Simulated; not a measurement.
# Timings for C2H8Cl2N2Si: LDA, CCSD(T) and more

C2H8Cl2N2Si (SMILES CN[Si](Cl)(Cl)NC) has 15 atoms, and is taken here as neutral and with spin multiplicity 1. A run at the CCSD(T)/def2-TZVPP level (362 basis functions) needed 20 s, on one NVIDIA H100 GPU and 2 threads of an AMD EPYC 7R13 (Zen 3). Every run below took under a minute.

Neighbour distances include: Si–Cl 2.06 Å, Si–N 1.69 Å, C–N 1.45 Å, N–H 1.01 Å. Single points, run with an electronic-structure code. Hardware for each run: one NVIDIA H100 GPU and 2 threads of an AMD EPYC 7R13 (Zen 3).

| Method | Basis | Energy (hartree) | Correlation energy (hartree) | HOMO–LUMO gap (eV) | Dipole (D) | Wall time | Notes |
| --- | --- | --- | --- | --- | --- | --- | --- |
| LDA | def2-TZVPP (362 functions) | −1394.92946 | – | 5.65 | – | 14 s |  |
| revPBE-D4 | def2-TZVPP (362 functions) | −1400.45465 | – | 5.75 | – | 17 s |  |
| B97M-V | def2-TZVPP (362 functions) | −1400.38306 | – | 6.40 | – | 13 s |  |
| r²SCAN-D4 | def2-TZVPP (362 functions) | −1400.51821 | – | 6.56 | 2.75 | 11 s | also forces |
| BHLYP-D4 | def2-TZVPP (362 functions) | −1400.61633 | – | 10.03 | – | 7.1 s |  |
| HSE06-D4 | def2-TZVPP (362 functions) | −1400.04167 | – | 7.23 | – | 10 s |  |
| PBE0-D4 | def2-TZVPP (362 functions) | −1400.07505 | – | 8.01 | – | 9.0 s |  |
| B2PLYP | def2-TZVPP (362 functions) | −1400.16802 | – | – | – | 9.1 s | 19 frozen orbitals |
| MP2 | def2-QZVPP (678 functions) | −1398.92453 | −1.36933 | – | – | 12 s | 19 frozen orbitals |
| RPA@PBE | def2-TZVPP (362 functions) | −1399.50310 | −2.07098 | – | – | 12 s | 19 frozen orbitals |
| CCSD(T) | def2-TZVPP (362 functions) | −1398.90204 | −1.39094 | – | – | 20 s | 19 frozen orbitals |

No ratio to LDA/def2-TZVPP is drawn for the higher levels, because of different settings or a GPU on a shared host.

The CCSD(T)/def2-TZVPP run was launched with `dft run in.yaml --threads 2 --pin off --events-out ev --progress --plain --max-ram 32768MiB --backend cuda --devices 0, --max-vram 18GiB`.

Times are wall-clock times, each measured once on a shared host, where other jobs can slow it. Other jobs may have used the GPU too. The program was a development build of December 2026, and later builds may differ in speed. Unless noted, its times include a search for a lower state from other starts. The results hold for the settings shown, and need not be converged.
